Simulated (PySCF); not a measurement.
# What OPBE and B3LYP cost for C4H12GeS

C4H12GeS (SMILES CC(S)[CH](C)[GeH3]) has 18 atoms, and is taken here as neutral and with spin multiplicity 1. A run at the B3LYP/def2-SVP level (166 basis functions) finished in 11 s in PySCF, on 1 thread of an Intel Xeon Platinum 8581C (Emerald Rapids). Every run below took under a minute.

Neighbour distances include: Ge–C 2.00 Å, C–S 1.83 Å, C–C 1.52 to 1.53 Å, Ge–H 1.49 to 1.50 Å. Single points, computed with PySCF 2.14.0 (with in-house routines). Settings: density fitting. Hardware for each run: 1 thread of an Intel Xeon Platinum 8581C (Emerald Rapids).

| Method | Basis | Energy (hartree) | HOMO–LUMO gap (eV) | Dipole (D) | Wall time | Notes |
| --- | --- | --- | --- | --- | --- | --- |
| OPBE | cc-pVDZ (161 functions) | −2635.30920 | 5.55 | 2.87 | 12 s | continuum solvent, methanol |
| B3LYP | def2-SVP (166 functions) | −2634.39396 | 7.16 | 2.71 | 11 s | continuum solvent, water |

No ratio is drawn from the two times, since the runs differ in settings.

Times are wall-clock times, each measured once on a host shared with other jobs, which makes it rough. The results hold for the settings shown, and need not be converged.
